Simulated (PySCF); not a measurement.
# C12H9F3O at 2 levels of theory: results, times and hardware

C12H9F3O (SMILES Fc1cc(F)cc(F)c1.Oc1ccccc1) has 25 atoms, and is taken here as neutral and with spin multiplicity 1. An NMR calculation at the PBE0/pcSseg-1 level (317 basis functions) needed 2.9 min in PySCF, on 1 thread of an Arm Neoverse V1.

Neighbour distances include: C–F 1.34 Å, C–O 1.36 Å, C–C 1.38 to 1.39 Å, O–H 0.97 Å. No bond of normal length joins C6H3F3 and C6H6O, which come within 3.14 Å. NMR calculations, run with PySCF 2.14.0 (with in-house routines). Settings: density fitting. Hardware for each run: 1 thread of an Arm Neoverse V1.

| Method | Basis | Mean C shielding (ppm) | Mean H shielding (ppm) | HOMO–LUMO gap (eV) | Wall time | Notes |
| --- | --- | --- | --- | --- | --- | --- |
| B3LYP | pcSseg-0 (162 functions) | 47.5 | 26.97 | 5.68 | 59 s | continuum solvent, benzene |
| PBE0 | pcSseg-1 (317 functions) | 50.3 | 25.25 | 6.06 | 2.9 min | also field gradients |

No cost ratio is given, since the runs differ in settings.

Times are wall-clock times, each measured once on a shared host, where other jobs can slow it. The results hold for the settings shown, and need not be converged.
